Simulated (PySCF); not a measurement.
# How long does PBE0 take for C6H8NO?

C6H8NO (SMILES COc1cccc[nH+]1) has 16 atoms, and is taken here with a charge of +1 and with spin multiplicity 1. An NMR calculation at the PBE0/pcSseg-1 level (176 basis functions) finished in 14 s in PySCF, on 1 thread of an Intel Xeon 6975P-C (Granite Rapids). Every run below took under a minute.

Neighbour distances include: C–O 1.30 to 1.42 Å, C–N 1.35 to 1.36 Å, C–C 1.37 to 1.41 Å, N–H 1.02 Å. NMR calculation, run with PySCF 2.14.0 (with in-house routines). Settings: pcSseg-1 (176 functions); density fitting. PBE0 took 14 s on 1 thread of an Intel Xeon 6975P-C (Granite Rapids). Result: mean C shielding 56.2 ppm, mean H shielding 24.43 ppm, HOMO–LUMO gap 5.75 eV.

The geometry is the same as above. Single point, run with PySCF 2.14.0 (with in-house routines). Settings: def2-TZVP (296 functions); density fitting. ωB97X-D3(BJ) took 18 s on 1 thread of an Intel Xeon 6975P-C (Granite Rapids). Result: energy −363.46261 hartree, HOMO–LUMO gap 9.99 eV.

Each time is the wall time of a single run on a host shared with other jobs, which makes it rough. The results hold for the settings shown, and need not be converged.
